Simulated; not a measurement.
Timings for C3H7Cl2InO: PBE, B3LYP and more

C3H7Cl2InO has 14 atoms, and is taken here with a charge of +1 and with spin multiplicity 2. A run at the B3LYP-D4/def2-TZVP level (290 basis functions) took 10 s, on one NVIDIA H100 GPU and 2 threads of an AMD EPYC 7R13 (Zen 3), building on an earlier run. Every run below took under a minute.

Neighbour distances include: In–Cl 2.32 to 2.34 Å, In–O 1.98 Å, C–O 1.42 Å, C–C 1.52 Å. Single points, run with an electronic-structure code. Settings: def2-TZVP (290 functions); unrestricted; no search from other starts; core potential. Each one ran with one NVIDIA H100 GPU and 2 threads of an AMD EPYC 7R13 (Zen 3).

Method    Energy (hartree)  Wall time  Notes
PBE-D4    −1303.55506       9.5 s      started from an earlier run
B3LYP-D4  −1304.26877       10 s       started from an earlier run
PBE0-D4   −1303.63172       7.0 s

No ratio to PBE-D4 is drawn for B3LYP-D4 or PBE0-D4, because of different settings or a start from an earlier run.

The B3LYP-D4 run was launched with:
    dft run in.yaml --threads 2 --pin off --events-out ev --progress --plain --max-ram 32768MiB --backend cuda --devices 0, --max-vram 18GiB

Times are wall-clock times, each measured once on a host shared with other jobs, which makes it rough. Other jobs may have used the GPU too. The program was a development build of December 2026, and later builds may differ in speed. Results belong to these settings; their convergence is not shown here.
